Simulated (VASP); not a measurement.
# What PBE and HSE06 cost for HfPtS4

The system is an interface cell of composition HfPtS4. A run at the HSE06 level (6 atoms, 6×6×1 k mesh) took 57 min in VASP, with 1 MPI rank on an AMD EPYC (Zen 5).

Cell: 6 atoms, edges of 3.580, 3.580 and 23.540 Å, angles of 90°, 90° and 120°. Single points with forces and stress, run with VASP 6.6.1. Settings: plane waves to 400 eV with PAW (Hf_pv, Pt, S); no spin polarisation.
- PBE-D3(BJ) (12×12×1 mesh): 1.8 min with 1 MPI rank on an Intel Xeon Platinum 8481C (Sapphire Rapids); gap 0.97 eV, largest force 0.065 eV/Å
- HSE06 (6×6×1 mesh): 57 min with 1 MPI rank on an AMD EPYC (Zen 5); gap 1.79 eV, largest force 0.463 eV/Å

No ratio is drawn from the two times, since the runs differ in hardware and settings. The time of HSE06 includes a first step with PBE, which took 41 s.

Each step of the HSE06 run was launched with `mpirun -np 1 vasp_std > vasp.out`.

Times are wall-clock times, each measured once on a shared host, where other jobs can slow it. Gaps lie between the cell's highest filled and lowest empty level on the k mesh. Results belong to these settings; their convergence is not shown here.
